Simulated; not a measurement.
# Timings for Al47HO71: PBEsol and HSE06

The system is a supercell of composition Al47HO71 with a charge of −1 per cell. A run at the HSE06 level (119 atoms, 1×1×1 shifted k mesh) finished in 48 s, on one NVIDIA GB200 GPU and 8 threads of an Arm Neoverse V2. Every run below took under a minute.

Cell: 119 atoms, edges of 9.548, 9.548 and 13.014 Å, angles of 90°, 90° and 120°, 8.63 Å³ per atom. Single point with forces, populations and analysis of states, run with an electronic-structure code. Settings: plane waves to 420 eV with PAW; a 1×1×1 shifted k mesh; spin-polarised; symmetry off. HSE06 took 48 s on one NVIDIA GB200 GPU and 8 threads of an Arm Neoverse V2. Result: gap 0.58 eV, largest force 0.832 eV/Å, net moment 1.00 μB.

At one k point in this cell, the results of HSE06 may be off. The forces show that the atoms are well away from equilibrium.

Starting cell: 119 atoms, edges of 9.548, 9.548 and 13.014 Å, angles of 90°, 90° and 120°, 8.63 Å³ per atom. Its atoms' positions may differ from those above. Relaxation of the atoms, computed with an electronic-structure code. Further output: populations. Settings: plane waves to 420 eV with PAW; a 1×1×1 shifted k mesh; spin-polarised; symmetry off. PBEsol took 12 s on one NVIDIA GB200 GPU and 8 threads of an Arm Neoverse V2. Result: gap 0.08 eV, net moment 1.00 μB.

The HSE06 run was launched with `dft run in.yaml --threads 8 --pin off --max-ram 118750MiB --runs-dir r --events-out ev --progress --plain --backend cuda --devices 0, --max-vram 170GiB`.

Times are wall-clock times, each measured once on a shared host, where other jobs can slow it. Other jobs may have used the GPU too. The program was a development build of December 2026, and later builds may differ in speed. With spin, its times can include a search for a lower state. Gaps lie between the cell's highest filled and lowest empty level on the k mesh. The 1×1×1 mesh is coarse, and a denser one would cost more. The results hold for the settings shown, and need not be converged.
